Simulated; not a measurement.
# The cost of calculations on C2H10O5Si2Zr

C2H10O5Si2Zr has 20 atoms, and is taken here with a charge of +1 and with spin multiplicity 2. A run at the B2PLYP/def2-TZVP level (391 basis functions) needed 23 s, on one NVIDIA H100 GPU and 2 threads of an AMD EPYC 7R13 (Zen 3), building on an earlier run.

Neighbour distances include: Zr–Si 3.36 Å, Zr–O 1.94 to 1.98 Å, Si–O 1.67 to 1.68 Å, C–O 1.39 Å. Single points, run with an electronic-structure code. Settings: def2-TZVP (391 functions); unrestricted; no search from other starts; core potential. Each one ran with one NVIDIA H100 GPU and 2 threads of an AMD EPYC 7R13 (Zen 3).
- PBE-D4 (started from an earlier run): 7.0 s; energy −1083.94627 hartree
- PBE0-D4: 25 s; energy −1083.94983 hartree
- B2PLYP (17 frozen orbitals; started from an earlier run): 23 s; energy −1084.03457 hartree

No ratio to PBE-D4 is drawn for PBE0-D4 or B2PLYP, because of different settings or a start from an earlier run.

The B2PLYP run was launched with `dft run in.yaml --threads 2 --pin off --events-out ev --progress --plain --max-ram 20480MiB --backend cuda --devices 0, --max-vram 18GiB`.

Times are wall-clock times, each measured once on a host shared with other jobs, which makes it rough. Other jobs may have used the GPU too. The times of the program are those of a development build of December 2026. Results belong to these settings; their convergence is not shown here.
